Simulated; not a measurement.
KSnBr3 at 3 levels of theory: results, times and hardware

The system is a crystal of composition KSnBr3. A run at the HSE06 level (5 atoms, 4×4×4 k mesh) took 49 s, on 4 threads of an Intel Xeon 6975P-C (Granite Rapids). Every run below took under a minute.

Cell: 5 atoms, space group Pm-3m, edges of 5.810 Å, angles of 90°, 39.23 Å³ per atom. Single points with forces, stress and bands on a path, computed with an electronic-structure code. Settings: a 4×4×4 k mesh; no spin polarisation.

Method  Basis        Gap (eV)  Pressure (GPa)  Wall time  Hardware
PBE     PAW, 420 eV  0.44      0.6             2.0 s      2 threads, Arm Neoverse V2
r²SCAN  PAW, 500 eV  0.62      0.0             1.9 s      4 threads, Intel Xeon 6975P-C (Granite Rapids)
HSE06   PAW, 420 eV  0.87      0.3             49 s       4 threads, Intel Xeon 6975P-C (Granite Rapids)

No ratio to PBE is drawn for r²SCAN or HSE06, since the runs differ in hardware or settings. The gap is 0.43 eV wider with HSE06 than with PBE.

The HSE06 run was launched with:
    dft run input.yaml --threads 4 --pin off --max-ram 4608MiB --backend cpu --events-out ev --progress --plain --runs-dir out

Times are wall-clock times, each measured once on a host shared with other jobs, which makes it rough. The program was a development build of December 2026, and later builds may differ in speed. Gaps are read on the k mesh, which can miss the band edges. Results belong to these settings; their convergence is not shown here.
